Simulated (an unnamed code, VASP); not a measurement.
SnSi2: PBE and r²SCAN

The system is a crystal of composition SnSi2. A relaxation of cell and atoms at the r²SCAN level (6 atoms, 6×6×4 k mesh) finished in 64 s in the unnamed code, on 1 thread of an Arm Neoverse V1.

Starting cell: 6 atoms, space group P6_3/mmc, edges of 4.022, 4.022 and 4.776 Å, angles of 90°, 90° and 120°, 11.15 Å³ per atom. Relaxation of cell and atoms, run with the unnamed code. Settings: plane waves to 500 eV with PAW; a 6×6×4 k mesh; no spin polarisation. r²SCAN took 64 s on 1 thread of an Arm Neoverse V1. Result: relaxed volume 19.33 Å³/atom, no gap.

Starting cell: 6 atoms, space group P6_3/mmc, edges of 2.981, 2.981 and 15.193 Å, angles of 90°, 90° and 120°, 19.49 Å³ per atom. Relaxation of cell and atoms, computed with VASP 6.6.1. Settings: plane waves to 600 eV with PAW (Si, Sn_d); a 6×6×1 k mesh; no spin polarisation; PBE. Result: relaxed volume 19.56 Å³/atom, no gap.

The r²SCAN run was launched with:
    dft run input.yaml --threads 1 --pin off --max-ram 2560MiB --backend cpu --events-out ev --progress --plain --runs-dir out

Times are wall-clock times, each measured once on a host shared with other jobs, which makes it rough. The unnamed code was a development build of December 2026, and later builds may differ in speed. The results hold for the settings shown, and need not be converged.
